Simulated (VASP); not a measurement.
# Y2Ge3: results and run times by method

The system is a crystal of composition Y2Ge3. A relaxation of cell and atoms at the r²SCAN-D3(BJ) level (5 atoms, 7×7×4 k mesh) needed 40 min in VASP, with 1 MPI rank on an AMD EPYC 9R45 (Zen 5).

Starting cell: 5 atoms, space group P-6m2, edges of 4.392, 4.392 and 7.107 Å, angles of 90°, 90° and 120°, 23.75 Å³ per atom. Relaxations of cell and atoms, run with VASP 6.6.1. Settings: no spin polarisation.
- PBE (plane waves to 600 eV with PAW (Ge_d, Y_sv); 6×6×3 mesh): 2.3 min with 1 MPI rank on an Intel Xeon Platinum 8488C (Sapphire Rapids); relaxed volume 23.71 Å³/atom, no gap
- r²SCAN-D3(BJ) (plane waves to 550 eV with PAW (Ge_d, Y_sv); 7×7×4 mesh): 40 min with 1 MPI rank on an AMD EPYC 9R45 (Zen 5); relaxed volume 23.15 Å³/atom, no gap

No ratio is drawn from the two times, since the runs differ in hardware and settings. The time of r²SCAN-D3(BJ) includes a first relaxation with PBE, which took 11 min. A busy host probably lengthened the run of PBE.

Each step of the r²SCAN-D3(BJ) run was launched with `mpirun -np 1 vasp_std > vasp.out`.

Each time is the wall time of a single run on a shared host, where other jobs can slow it. The results hold for the settings shown, and need not be converged.
